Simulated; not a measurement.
# Hf6: results and run times by method

Hf6 has 6 atoms, and is taken here with a charge of −1 and with spin multiplicity 6, which need not be its ground state. A run at the PBE0-D4/def2-TZVPD level (258 basis functions) finished in 2.9 min, on 4 threads of an Arm Neoverse V1, building on an earlier run. Every run below took under five minutes.

Neighbour distances: Hf–Hf 2.80 to 3.90 Å. Single points, computed with an electronic-structure code. Settings: def2-TZVPD (258 functions); unrestricted; no search from other starts; core potential; started from an earlier run. Each run used 4 threads of an Arm Neoverse V1.
- PBE-D4: 65 s; energy −288.05098 hartree
- r²SCAN-D4: 3.1 min; energy −287.97662 hartree
- PBE0-D4: 2.9 min; energy −287.76705 hartree

No ratio to PBE-D4 is drawn for r²SCAN-D4 or PBE0-D4, because of a start from an earlier run. The highest filled level lies above zero in at least one run, where the extra charge is then held only by the finite basis. ⟨S²⟩ of the unrestricted determinant reaches 9.34, against 8.75 for a pure spin state.

The PBE0-D4 run was launched with `dft run in.yaml --threads 4 --pin off --events-out ev --progress --plain --max-ram 4787MiB`.

Times are wall-clock times, each measured once on a shared host, where other jobs can slow it. The program was a development build of December 2026, and later builds may differ in speed. Results belong to these settings; their convergence is not shown here.
